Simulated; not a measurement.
# Timings for NaHS: HF and PBE0

NaHS has 3 atoms, and is taken here as neutral and with spin multiplicity 3, which need not be its ground state. A run at the PBE0-D4/def2-SVPD level (53 basis functions) finished in 4.4 s, on 1 thread of an Arm Neoverse V1. Every run below took under ten seconds.

No bond of normal length joins S, H and Na, which come within 2.66 Å. Single point with forces, computed with an electronic-structure code. Settings: def2-SVPD (53 functions); unrestricted. PBE0-D4 took 4.4 s on 1 thread of an Arm Neoverse V1. Result: energy −560.52733 hartree, dipole 10.80 D.

Another geometry was used too. No bond of normal length joins S, H and Na, which come within 2.55 Å. Single point with forces, computed with an electronic-structure code. Settings: def2-SVPD (53 functions); unrestricted. HF took 3.0 s on 1 thread of an Intel Xeon Platinum 8375C (Ice Lake). Result: energy −559.69146 hartree, dipole 9.88 D.

The PBE0-D4 run was launched with `dft run input.yaml --threads 1 --pin off --max-ram 2560MiB --backend cpu --events-out ev --progress --plain --runs-dir out`.

Times are wall-clock times, each measured once on a host shared with other jobs, which makes it rough. The times of the program are those of a development build of December 2026. Unless noted, its times include a search for a lower state from other starts. The results hold for the settings shown, and need not be converged.
